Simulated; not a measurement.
# What PBE0 and CCSD(T) cost for CH2AuBrMgSi

CH2AuBrMgSi has 7 atoms, and is taken here as neutral and with spin multiplicity 1. A run at the CCSD(T)/def2-SVP level (124 basis functions) took 53 s, on 2 threads of an Arm Neoverse V1. Every run below took under a minute.

Neighbour distances include: Mg–Au 2.47 Å, Si–Br 2.54 Å, Mg–Br 2.65 Å, Mg–Si 2.97 Å. Single points, run with an electronic-structure code. Settings: core potential. Hardware for each run: 2 threads of an Arm Neoverse V1.

| Method | Basis | Energy (hartree) | Correlation energy (hartree) | HOMO–LUMO gap (eV) | Dipole (D) | Wall time | Notes |
| --- | --- | --- | --- | --- | --- | --- | --- |
| PBE0 | def2-TZVPD (233 functions) | −3238.29821 | – | 4.13 | 1.77 | 16 s | also forces |
| MP2 | def2-TZVPP (237 functions) | −3236.25310 | −1.38070 | – | – | 12 s | 16 frozen orbitals |
| CCSD(T) | def2-SVP (124 functions) | −3235.22633 | −0.89233 | – | – | 53 s | 16 frozen orbitals |

No ratio to PBE0/def2-TZVPD is drawn for MP2/def2-TZVPP or CCSD(T)/def2-SVP, since the runs differ in settings.

The CCSD(T)/def2-SVP run was launched with `dft run input.yaml --threads 2 --pin off --max-ram 4350MiB --events-out events.jsonl --progress --plain --runs-dir runs`.

Times are wall-clock times, each measured once on a host shared with other jobs, which makes it rough. The times of the program are those of a development build of December 2026. Unless noted, its times include a search for a lower state from other starts. The results hold for the settings shown, and need not be converged.
